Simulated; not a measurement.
# C3H9NaSi at 2 levels of theory: results, times and hardware

C3H9NaSi has 14 atoms, and is taken here as neutral and with spin multiplicity 1. A run at the r²SCAN-D4/def2-SVP level (120 basis functions) needed 5.1 s, on 2 threads of an Intel Xeon at 2.5 GHz (Skylake/Cascade Lake). Every run below took under ten seconds.

Neighbour distances include: Na–Si 2.76 Å, Si–C 1.91 to 1.92 Å, Na–C 2.92 Å, C–C 1.52 Å. Single points, computed with an electronic-structure code. Each run used 2 threads of an Intel Xeon at 2.5 GHz (Skylake/Cascade Lake).
- r²SCAN-D4 (def2-SVP, 120 functions; no search from other starts): 5.1 s; energy −571.02807 hartree
- HF (STO-3G, 42 functions): 0.60 s; energy −562.75569 hartree

No cost ratio is given, since the runs differ in settings.

The r²SCAN-D4/def2-SVP run was launched with `dft run input.yaml --threads 2 --pin off --max-ram 4350MiB --events-out events.jsonl --progress --plain --runs-dir runs`.

Times are wall-clock times, each measured once on a shared host, where other jobs can slow it. The times of the program are those of a development build of December 2026. Unless noted, its times include a search for a lower state from other starts. The results hold for the settings shown, and need not be converged.
